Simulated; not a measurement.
# What HF and r²SCAN cost for SnGeH2O

SnGeH2O (SMILES [Ge]=[O+][SnH2]) has 5 atoms, and is taken here with a charge of +1 and with spin multiplicity 2. A run at the r²SCAN-D4/def2-SVP level (82 basis functions) took 3.6 s, on 1 thread of an Intel Xeon at 2.7 GHz. Every run below took under a minute.

Neighbour distances: Sn–O 2.37 Å, Ge–O 1.61 Å, Sn–H 2.04 to 2.05 Å. Single points, run with an electronic-structure code. Settings: unrestricted. Each one ran with 1 thread of an Intel Xeon at 2.7 GHz.

| Method | Basis | Energy (hartree) | Wall time | Notes |
| --- | --- | --- | --- | --- |
| r²SCAN-D4 | def2-SVP (82 functions) | −2367.10531 | 3.6 s | no search from other starts; core potential |
| HF | STO-3G (52 functions) | −8089.77543 | 15 s |  |

No ratio is drawn from the two times, since the runs differ in settings. ⟨S²⟩ of the unrestricted determinant reaches 0.99, against 0.75 for a pure spin state.

The r²SCAN-D4/def2-SVP run was launched with `dft run input.yaml --threads 1 --pin off --max-ram 2610MiB --events-out events.jsonl --progress --plain --runs-dir runs`.

Times are wall-clock times, each measured once on a shared host, where other jobs can slow it. The program was a development build of December 2026, and later builds may differ in speed. Unless noted, its times include a search for a lower state from other starts. The results hold for the settings shown, and need not be converged.
